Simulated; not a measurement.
# B4 at 10 levels of theory: results, times and hardware

B4 has 4 atoms, and is taken here as neutral and with spin multiplicity 5, which need not be its ground state. A run at the CCSD(T)/def2-TZVPP level (124 basis functions) took 3.5 s, on 4 threads of an Arm Neoverse V2, building on an earlier run. Every run below took under ten seconds.

Neighbour distances: B–B 1.64 to 1.67 Å. Single points, computed with an electronic-structure code. Settings: unrestricted; no search from other starts; started from an earlier run. Each one ran with 4 threads of an Arm Neoverse V2.

| Method | Basis | Energy (hartree) | Correlation energy (hartree) | Wall time | Notes |
| --- | --- | --- | --- | --- | --- |
| PBE-D4 | def2-TZVP (124 functions) | −98.92960 | – | 0.65 s |  |
| revPBE-D4 | def2-TZVP (124 functions) | −99.07964 | – | 0.65 s |  |
| r²SCAN-D4 | def2-TZVP (124 functions) | −99.03321 | – | 1.4 s |  |
| HF | def2-TZVP (124 functions) | −98.44287 | – | 0.95 s |  |
| B3LYP-D4 | def2-TZVP (124 functions) | −99.08808 | – | 0.75 s |  |
| ωB97M-V | def2-TZVP (124 functions) | −99.01894 | – | 6.0 s |  |
| ωB97X-V | def2-TZVP (124 functions) | −99.03266 | – | 5.5 s |  |
| MP2 | def2-TZVP (124 functions) | −98.74746 | −0.30459 | 0.95 s | 4 frozen orbitals |
| RPA@PBE | def2-TZVP (124 functions) | −98.97954 | −0.56329 | 0.90 s | 4 frozen orbitals |
| CCSD(T) | def2-TZVPP (124 functions) | −98.79869 | −0.35582 | 3.5 s | 4 frozen orbitals |

No ratio to PBE-D4/def2-TZVP is drawn for the higher levels, because of different settings or a start from an earlier run. The T1 diagnostic reaches 0.060, so coupled cluster is less dependable here than usual.

The CCSD(T)/def2-TZVPP run was launched with `dft run in.yaml --threads 4 --pin off --events-out ev --progress --plain --max-ram 3916MiB`.

Times are wall-clock times, each measured once on a shared host, where other jobs can slow it. The times of the program are those of a development build of December 2026. Results belong to these settings; their convergence is not shown here.
